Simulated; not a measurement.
# Timings for CH3LiO: PBE, CCSD(T) and more

CH3LiO has 6 atoms, and is taken here with a charge of +1 and with spin multiplicity 2. A run at the CCSD(T)/def2-TZVP level (94 basis functions) needed 77 s, on 1 thread of an Arm Neoverse V2. Every run below took under five minutes.

Neighbour distances: C–O 1.37 Å, Li–O 1.58 Å, C–H 1.11 Å. Single points, run with an electronic-structure code. Settings: def2-TZVP (94 functions); unrestricted. Each one ran with 1 thread of an Arm Neoverse V2.

| Method | Energy (hartree) | Correlation energy (hartree) | Wall time | Notes |
| --- | --- | --- | --- | --- |
| PBE | −122.26198 | – | 25 s |  |
| revPBE | −122.38637 | – | 27 s |  |
| r²SCAN | −122.35602 | – | 95 s |  |
| HF | −121.73989 | – | 12 s |  |
| B3LYP | −122.43301 | – | 46 s |  |
| CAM-B3LYP | −122.36116 | – | 49 s |  |
| PBE0 | −122.27155 | – | 45 s |  |
| B2PLYP | −122.32392 | – | 2.3 min | 2 frozen orbitals |
| MP2 | −122.12949 | −0.38960 | 22 s | 2 frozen orbitals |
| CCSD(T) | −122.17718 | −0.43729 | 77 s | 2 frozen orbitals |

No ratio to PBE is drawn for the higher levels, because of different settings or searches for a lower state. MP2 gives 89 % of the correlation energy of CCSD(T).

The CCSD(T) run was launched with `dft run in.yaml --threads 1 --pin off --max-ram 2610MiB --events-out events.jsonl --progress --plain --runs-dir runs`.

Each time is the wall time of a single run on a host shared with other jobs, which makes it rough. The times of the program are those of a development build of December 2026. Unless noted, its times include a search for a lower state from other starts. Results belong to these settings; their convergence is not shown here.
